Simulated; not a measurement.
# Timings for Ga16Sb9As7: PBEsol and HSE06

The system is a periodic cell of composition Ga16Sb9As7. A run at the HSE06 level (64 atoms, 1×1×1 k mesh) took 66 s, on one NVIDIA GB300 GPU and 8 threads of an Arm Neoverse V2.

Cell: 64 atoms, space group P1, edges of 11.827 Å, angles of 90°, 25.85 Å³ per atom. Single point with forces, populations and analysis of states, run with an electronic-structure code. Settings: plane waves to 420 eV with PAW; a 1×1×1 k mesh; no spin polarisation. HSE06 took 66 s on one NVIDIA GB300 GPU and 8 threads of an Arm Neoverse V2. Result: gap 0.78 eV, largest force 0.086 eV/Å.

Starting cell: 64 atoms, space group P1, edges of 11.828 Å, angles of 90°, 25.85 Å³ per atom. Relaxation of the atoms and part of the cell, computed with an electronic-structure code. Further output: populations. Settings: plane waves to 420 eV with PAW; a 1×1×1 shifted k mesh; no spin polarisation; symmetry off. PBEsol took 10 s on one NVIDIA GB300 GPU and 8 threads of an Arm Neoverse V2. Result: relaxed volume 25.85 Å³/atom, gap 0.74 eV.

The HSE06 run was launched with `dft run in.yaml --threads 8 --pin off --max-ram 118750MiB --runs-dir r --events-out ev --progress --plain --backend cuda --devices 0,`.

Times are wall-clock times, each measured once on a host shared with other jobs, which makes it rough. Other jobs may have used the GPU too. The times of the program are those of a development build of December 2026. Gaps are read on the k mesh, which can miss the band edges. The results hold for the settings shown, and need not be converged.
